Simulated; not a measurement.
# How long does CCSD(T) take for SiH2SO2?

SiH2SO2 (SMILES O=[SiH]SO) has 6 atoms, and is taken here as neutral and with spin multiplicity 1. A run at the CCSD(T)/def2-TZVPP level (174 basis functions) finished in 34 s, on 2 threads of an Intel Xeon. Every run below took under a minute.

Neighbour distances include: Si–S 2.07 Å, S–O 1.65 Å, Si–O 1.52 Å, Si–H 1.48 Å. Single points, run with an electronic-structure code. Settings: def2-TZVPP (174 functions). Hardware for each run: 2 threads of an Intel Xeon.

| Method | Energy (hartree) | Correlation energy (hartree) | HOMO–LUMO gap (eV) | Wall time | Notes |
| --- | --- | --- | --- | --- | --- |
| PBE-D4 | −838.97240 | – | – | 3.1 s |  |
| r²SCAN-D4 | −839.31115 | – | – | 4.7 s |  |
| B3LYP-D4 | −839.47839 | – | – | 3.9 s |  |
| PBE0-D4 | −839.01548 | – | 5.65 | 3.6 s |  |
| ωB97M-V | −839.35261 | – | – | 8.0 s |  |
| CCSD(T) | −838.25727 | −0.82087 | – | 34 s | 12 frozen orbitals |

At the same numerical settings on the same kind of machine, r²SCAN-D4 took about 1.5 times as long as PBE-D4, ωB97M-V about 2.6 times and CCSD(T) about 11 times.

The CCSD(T) run was launched with `dft run in.yaml --threads 2 --pin off --events-out ev --progress --plain --max-ram 4352MiB`.

Times are wall-clock times, each measured once on a shared host, where other jobs can slow it. The times of the program are those of a development build of December 2026. Unless noted, its times include a search for a lower state from other starts. The results hold for the settings shown, and need not be converged.
